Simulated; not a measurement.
# CH5B2O at 6 levels of theory: results, times and hardware

CH5B2O has 9 atoms, and is taken here with a charge of +1 and with spin multiplicity 1. A run at the CCSD(T)/def2-TZVPP level (194 basis functions) finished in 17 s, on 2 threads of an Intel Xeon 6975P-C (Granite Rapids). Every run below took under a minute.

Neighbour distances include: C–O 1.46 Å, B–C 1.41 Å, B–B 1.63 Å, O–H 0.98 Å. Single points, computed with an electronic-structure code. Settings: def2-TZVPP (194 functions). Each one ran with 2 threads of an Intel Xeon 6975P-C (Granite Rapids).

| Method | Energy (hartree) | Correlation energy (hartree) | HOMO–LUMO gap (eV) | Wall time | Notes |
| --- | --- | --- | --- | --- | --- |
| PBE-D4 | −165.46380 | – | – | 1.3 s |  |
| r²SCAN-D4 | −165.58301 | – | – | 2.2 s |  |
| B3LYP-D4 | −165.70669 | – | – | 1.6 s |  |
| PBE0-D4 | −165.48090 | – | 5.44 | 1.6 s |  |
| ωB97M-V | −165.60983 | – | – | 4.2 s |  |
| CCSD(T) | −165.32501 | −0.63320 | – | 17 s | 4 frozen orbitals |

At the same numerical settings on the same kind of machine, r²SCAN-D4 took about 1.7 times as long as PBE-D4, ωB97M-V about 3.2 times and CCSD(T) about 13 times.

The CCSD(T) run was launched with `dft run in.yaml --threads 2 --pin off --events-out ev --progress --plain --max-ram 4352MiB`.

Times are wall-clock times, each measured once on a host shared with other jobs, which makes it rough. The program was a development build of December 2026, and later builds may differ in speed. Unless noted, its times include a search for a lower state from other starts. Results belong to these settings; their convergence is not shown here.
